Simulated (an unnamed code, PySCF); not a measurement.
# Timings for C3H5F2: r²SCAN, MP2 and more

C3H5F2 (SMILES FC[CH]CF) has 10 atoms, and is taken here as neutral and with spin multiplicity 2. A run at the MP2/def2-QZVP level (435 basis functions) finished in 20 s in the unnamed code, on 4 threads of an Arm Neoverse V2.

Neighbour distances: C–F 1.37 Å, C–C 1.47 Å, C–H 1.07 to 1.10 Å. Single points, computed with the unnamed code. Settings: unrestricted.
- r²SCAN (cc-pVQZ, 425 functions; also forces): 11 s on 4 threads of an Arm Neoverse V1; energy −316.92884 hartree, dipole 1.95 D
- MP2 (def2-QZVP, 435 functions; 5 frozen orbitals): 20 s on 4 threads of an Arm Neoverse V2; energy −316.53307 hartree, correlation energy −1.05262 hartree

No cost ratio is given, since the runs differ in hardware and settings.

Another geometry was used too. Neighbour distances: C–F 1.37 to 1.38 Å, C–C 1.48 Å, C–H 1.09 to 1.11 Å. Single point, computed with PySCF 2.14.0 (with in-house routines). Settings: def2-TZVP (185 functions); unrestricted; density fitting. M06-2X result: energy −316.94171 hartree, dipole 1.44 D.

The MP2/def2-QZVP run was launched with `dft run input.yaml --threads 4 --pin off --max-ram 10800MiB --backend cpu --events-out ev --progress --plain --runs-dir out`.

Each time is the wall time of a single run on a shared host, where other jobs can slow it. The times of the unnamed code are those of a development build of December 2026. Unless noted, its times include a search for a lower state from other starts. The results hold for the settings shown, and need not be converged.
